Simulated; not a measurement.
What PBE and CCSD(T) cost for Li9N2

Li9N2 has 11 atoms, and is taken here as neutral and with spin multiplicity 2. A run at the CCSD(T)/def2-SVP level (109 basis functions) finished in 59 s, on 4 threads of an AMD EPYC 7B13 (Zen 3), building on an earlier run. Every run below took under five minutes.

Neighbour distances: N–N 1.13 Å, Li–N 1.95 Å, Li–Li 2.56 to 3.19 Å. Single points, run with an electronic-structure code. Settings: unrestricted; no search from other starts; started from an earlier run. Each run used 4 threads of an AMD EPYC 7B13 (Zen 3).

Method     Basis                      Energy (hartree)  Correlation energy (hartree)  Dipole (D)  Wall time  Notes
PBE-D4     def2-TZVP (188 functions)  −176.94618        –                             3.00        5.5 s      also forces
revPBE-D4  def2-TZVP (188 functions)  −177.24881        –                             –           4.8 s
r²SCAN-D4  def2-TZVP (188 functions)  −177.14879        –                             –           15 s
B3LYP-D4   def2-TZVP (188 functions)  −177.30437        –                             –           9.5 s
PBE0-D4    def2-TZVP (188 functions)  −176.96640        –                             –           7.0 s
ωB97M-V    def2-TZVP (188 functions)  −177.10975        –                             –           34 s
MP2        def2-TZVP (188 functions)  −176.74796        −0.76026                      –           7.5 s      2 frozen orbitals
CCSD(T)    def2-SVP (109 functions)   −176.31214        −0.52331                      –           59 s       2 frozen orbitals

No ratio to PBE-D4/def2-TZVP is drawn for the higher levels, since the runs differ in settings. ⟨S²⟩ of the unrestricted determinant reaches 1.75, against 0.75 for a pure spin state. The T1 diagnostic reaches 0.066, so coupled cluster is less dependable here than usual.

The CCSD(T)/def2-SVP run was launched with:
    dft run in.yaml --threads 4 --pin off --events-out ev --progress --plain --max-ram 4787MiB

Each time is the wall time of a single run on a host shared with other jobs, which makes it rough. The times of the program are those of a development build of December 2026. The results hold for the settings shown, and need not be converged.
